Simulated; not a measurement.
# CH10SSi3: results and run times by method

CH10SSi3 (SMILES C[SiH2][SiH2][SiH2]S) has 15 atoms, and is taken here as neutral and with spin multiplicity 1. A run at the CCSD(T)/def2-SVP level (136 basis functions) needed 17 s, on 2 threads of an Intel Xeon Platinum 8259CL (Cascade Lake). Every run below took under a minute.

Neighbour distances include: Si–S 2.18 Å, Si–Si 2.36 Å, Si–C 1.89 Å, S–H 1.35 Å. Single points, run with an electronic-structure code. Each one ran with 2 threads of an Intel Xeon Platinum 8259CL (Cascade Lake).

| Method | Basis | Energy (hartree) | Correlation energy (hartree) | Wall time | Notes |
| --- | --- | --- | --- | --- | --- |
| MP2 | def2-TZVPP (339 functions) | −1308.84992 | −0.73584 | 15 s | 21 frozen orbitals |
| CCSD(T) | def2-SVP (136 functions) | −1308.31377 | −0.69008 | 17 s | 21 frozen orbitals |

No cost ratio is given, since the runs differ in settings.

Another geometry was used too. Neighbour distances include: Si–S 2.17 Å, Si–Si 2.32 to 2.33 Å, Si–C 1.90 Å, S–H 1.32 Å. Single point, computed with an electronic-structure code. Settings: def2-SVP (136 functions); no search from other starts. r²SCAN-D4 took 3.3 s on 2 threads of an Intel Xeon Platinum 8259CL (Cascade Lake). Result: energy −1310.25814 hartree, HOMO–LUMO gap 5.02 eV.

The CCSD(T)/def2-SVP run was launched with `dft run input.yaml --threads 2 --pin off --max-ram 5220MiB --events-out events.jsonl --progress --plain --runs-dir runs`.

Each time is the wall time of a single run on a host shared with other jobs, which makes it rough. The program was a development build of December 2026, and later builds may differ in speed. Unless noted, its times include a search for a lower state from other starts. Results belong to these settings; their convergence is not shown here.
